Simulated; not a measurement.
# The cost of calculations on BHBrClF2

BHBrClF2 has 6 atoms, and is taken here as neutral and with spin multiplicity 1. A run at the CCSD(T)/def2-TZVPP level (197 basis functions) needed 79 s, on 4 threads of an Arm Neoverse V2. Every run below took under five minutes.

Neighbour distances: B–Br 1.91 Å, B–F 1.31 Å, Cl–H 1.28 Å. No bond of normal length joins BBrF2 and HCl, which come within 3.25 Å. The geometry need not be a minimum. Single points, computed with an electronic-structure code. Each run used 4 threads of an Arm Neoverse V2.

| Method | Basis | Energy (hartree) | Correlation energy (hartree) | HOMO–LUMO gap (eV) | Wall time | Notes |
| --- | --- | --- | --- | --- | --- | --- |
| BLYP-D4 | def2-TZVPP (197 functions) | −3259.77515 | – | – | 1.1 s |  |
| PBE-D4 | def2-TZVPP (197 functions) | −3258.96766 | – | – | 1.1 s |  |
| B97M-V | def2-TZVPP (197 functions) | −3259.12785 | – | – | 5.0 s |  |
| r²SCAN-D4 | def2-TZVPP (197 functions) | −3259.62825 | – | – | 2.6 s |  |
| HF | STO-3G (43 functions) | −3220.41541 | – | – | 0.10 s |  |
| B3LYP-D4 | def2-TZVPP (197 functions) | −3259.82426 | – | – | 1.8 s |  |
| PBE0-D4 | def2-TZVPP (197 functions) | −3259.09805 | – | 8.76 | 2.0 s |  |
| ωB97M-V | def2-TZVPP (197 functions) | −3259.54730 | – | – | 5.5 s |  |
| PBE-QIDH | def2-TZVPP (197 functions) | −3258.67896 | – | – | 3.3 s | 17 frozen orbitals |
| MP2 | def2-QZVPP (360 functions) | −3257.87543 | −1.46152 | – | 10 s | 17 frozen orbitals |
| RPA@PBE | def2-TZVPP (197 functions) | −3257.90800 | −1.62816 | – | 2.7 s | 17 frozen orbitals |
| CCSD(T) | def2-TZVPP (197 functions) | −3257.47163 | −1.12987 | – | 79 s | 17 frozen orbitals |

With matching settings and hardware, PBE-QIDH/def2-TZVPP took about 3.0 times as long as PBE-D4/def2-TZVPP, RPA@PBE/def2-TZVPP about 2.5 times and CCSD(T)/def2-TZVPP about 72 times. No ratio to PBE-D4/def2-TZVPP is drawn for MP2/def2-QZVPP, since the runs differ in settings.

The CCSD(T)/def2-TZVPP run was launched with `dft run in.yaml --threads 4 --pin off --events-out ev --progress --plain --max-ram 9574MiB`.

Times are wall-clock times, each measured once on a shared host, where other jobs can slow it. The program was a development build of December 2026, and later builds may differ in speed. Unless noted, its times include a search for a lower state from other starts. Results belong to these settings; their convergence is not shown here.
